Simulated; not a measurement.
# The cost of calculations on InHSeO

InHSeO has 4 atoms, and is taken here as neutral and with spin multiplicity 1. A run at the CCSD(T)/def2-TZVPP level (143 basis functions) finished in 55 s, on 2 threads of an Arm Neoverse V1.

Neighbour distances: In–Se 2.65 Å, In–O 2.52 Å, Se–O 1.89 Å, O–H 0.96 Å. Single points, run with an electronic-structure code. Settings: def2-TZVPP (143 functions); core potential. Each one ran with 2 threads of an Arm Neoverse V1.
- PBE-D4: 2.1 s; energy −2667.16028 hartree
- r²SCAN-D4: 4.7 s; energy −2667.60695 hartree
- B3LYP-D4: 6.5 s; energy −2667.69799 hartree
- PBE0-D4: 6.5 s; energy −2667.22306 hartree, HOMO–LUMO gap 4.40 eV
- ωB97M-V: 12 s; energy −2667.37628 hartree
- CCSD(T) (14 frozen orbitals): 55 s; energy −2665.37096 hartree, correlation energy −0.80861 hartree

At the same numerical settings on the same kind of machine, r²SCAN-D4 took about 2.3 times as long as PBE-D4, ωB97M-V about 5.6 times and CCSD(T) about 27 times.

The CCSD(T) run was launched with `dft run in.yaml --threads 2 --pin off --events-out ev --progress --plain --max-ram 4352MiB`.

Times are wall-clock times, each measured once on a host shared with other jobs, which makes it rough. The times of the program are those of a development build of December 2026. Unless noted, its times include a search for a lower state from other starts. Results belong to these settings; their convergence is not shown here.
